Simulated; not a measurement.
# Timings for LaSi11N15: PBE and r²SCANh

The system is a supercell of composition LaSi11N15 with a charge of −1 per cell. A run at the r²SCANh level (27 atoms, 1×1×1 shifted k mesh) took 36 s, on 8 threads of an Arm Neoverse V1. Every run below took under a minute.

Cell: 27 atoms, edges of 7.663, 7.663 and 5.852 Å, angles of 90°, 90° and 120°, 11.02 Å³ per atom. Single points with forces, run with an electronic-structure code. Settings: a 1×1×1 shifted k mesh; spin-polarised; total moment held. Each one ran with 8 threads of an Arm Neoverse V1.
- PBE (plane waves to 420 eV with PAW (an earlier set)): 3.4 s; gap 0.59 eV, largest force 18.772 eV/Å, net moment 1.00 μB
- r²SCANh (plane waves to 500 eV with PAW (an earlier set)): 36 s; gap 1.69 eV, largest force 19.403 eV/Å, net moment 1.00 μB

No cost ratio is given, since the runs differ in settings. The forces show that the atoms are well away from equilibrium.

The r²SCANh run was launched with `dft run input.yaml --threads 8 --pin off --max-ram 18841MiB --backend cpu --events-out ev --progress --plain --runs-dir out`.

Each time is the wall time of a single run on a shared host, where other jobs can slow it. The times of the program are those of a development build of December 2026. With spin, its times can include a search for a lower state. Gaps lie between the cell's highest filled and lowest empty level on the k mesh. The 1×1×1 mesh is coarse, and a denser one would cost more. The results hold for the settings shown, and need not be converged.
